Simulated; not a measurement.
# Timings for GeSiH3Cl2F: SVWN5 and PBE0

GeSiH3Cl2F has 8 atoms, and is taken here with a charge of +1 and with spin multiplicity 2. A run at the PBE0/def2-TZVPD level (256 basis functions) finished in 50 s, on 2 threads of an Intel Xeon Platinum 8259CL (Cascade Lake). Every run below took under a minute.

Neighbour distances: Ge–Si 2.36 Å, Si–Cl 2.05 Å, Si–F 1.62 Å, Ge–H 1.54 Å. Single point, computed with an electronic-structure code. Settings: def2-TZVPD (256 functions); unrestricted. PBE0 took 50 s on 2 threads of an Intel Xeon Platinum 8259CL (Cascade Lake). Result: energy −3387.63138 hartree.

Another geometry was used too. Neighbour distances: Ge–Si 2.37 Å, Si–Cl 2.04 Å, Si–F 1.59 Å, Ge–H 1.53 Å. Single point, run with an electronic-structure code. Settings: def2-mTZVP (130 functions); restricted open-shell. SVWN5 took 3.4 s on 4 threads of an Arm Neoverse V2. Result: energy −3380.47489 hartree.

The PBE0/def2-TZVPD run was launched with `dft run input.yaml --threads 2 --pin off --max-ram 4350MiB --events-out events.jsonl --progress --plain --runs-dir runs`.

Times are wall-clock times, each measured once on a host shared with other jobs, which makes it rough. The program was a development build of December 2026, and later builds may differ in speed. Unless noted, its times include a search for a lower state from other starts. Results belong to these settings; their convergence is not shown here.
